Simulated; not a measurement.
# How long does CCSD(T) take for C2H3BeNaO?

C2H3BeNaO has 8 atoms, and is taken here as neutral and with spin multiplicity 1. A run at the CCSD(T)/def2-TZVP level (162 basis functions) took 54 s, on 2 threads of an Arm Neoverse V1. Every run below took under a minute.

Neighbour distances include: Na–O 2.25 Å, Na–C 2.46 to 2.52 Å, Na–Be 2.70 Å, C–O 1.37 Å. Single points, computed with an electronic-structure code. Each run used 2 threads of an Arm Neoverse V1.
- PBE0 (def2-TZVPD, 198 functions; also forces): 5.7 s; energy −330.05000 hartree, HOMO–LUMO gap 4.73 eV, dipole 7.62 D
- CCSD(T) (def2-TZVP, 162 functions; 4 frozen orbitals): 54 s; energy −329.76603 hartree, correlation energy −0.86562 hartree

No ratio is drawn from the two times, since the runs differ in settings.

Another geometry was used too. Neighbour distances include: Na–O 1.99 Å, Na–C 2.32 to 2.38 Å, Na–Be 2.58 Å, C–O 1.34 Å. Single point, computed with an electronic-structure code. Settings: def2-SVP (81 functions); no search from other starts. r²SCAN-D4 took 1.5 s on 2 threads of an Arm Neoverse V1. Result: energy −329.96518 hartree.

The CCSD(T)/def2-TZVP run was launched with `dft run input.yaml --threads 2 --pin off --max-ram 4350MiB --events-out events.jsonl --progress --plain --runs-dir runs`.

Each time is the wall time of a single run on a shared host, where other jobs can slow it. The times of the program are those of a development build of December 2026. Unless noted, its times include a search for a lower state from other starts. The results hold for the settings shown, and need not be converged.
